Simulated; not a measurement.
# What HF and r²SCAN cost for C2H4Al2F

C2H4Al2F (SMILES [F][AlH][CH]=[C][AlH2]) has 9 atoms, and is taken here as neutral and with spin multiplicity 2. A run at the r²SCAN-D4/def2-SVP level (98 basis functions) needed 3.9 s, on 2 threads of an Arm Neoverse V1. Every run below took under ten seconds.

Neighbour distances include: Al–F 1.65 Å, Al–C 1.93 to 2.02 Å, C–C 1.30 Å, Al–H 1.53 to 1.55 Å. Single points, run with an electronic-structure code. Settings: unrestricted. Each one ran with 2 threads of an Arm Neoverse V1.
- r²SCAN-D4 (def2-SVP, 98 functions; no search from other starts): 3.9 s; energy −662.85363 hartree
- HF (STO-3G, 37 functions): 0.22 s; energy −653.15309 hartree

No ratio is drawn from the two times, since the runs differ in settings. ⟨S²⟩ of the unrestricted determinant reaches 1.09, against 0.75 for a pure spin state.

The r²SCAN-D4/def2-SVP run was launched with `dft run input.yaml --threads 2 --pin off --max-ram 4350MiB --events-out events.jsonl --progress --plain --runs-dir runs`.

Each time is the wall time of a single run on a shared host, where other jobs can slow it. The times of the program are those of a development build of December 2026. Unless noted, its times include a search for a lower state from other starts. The results hold for the settings shown, and need not be converged.
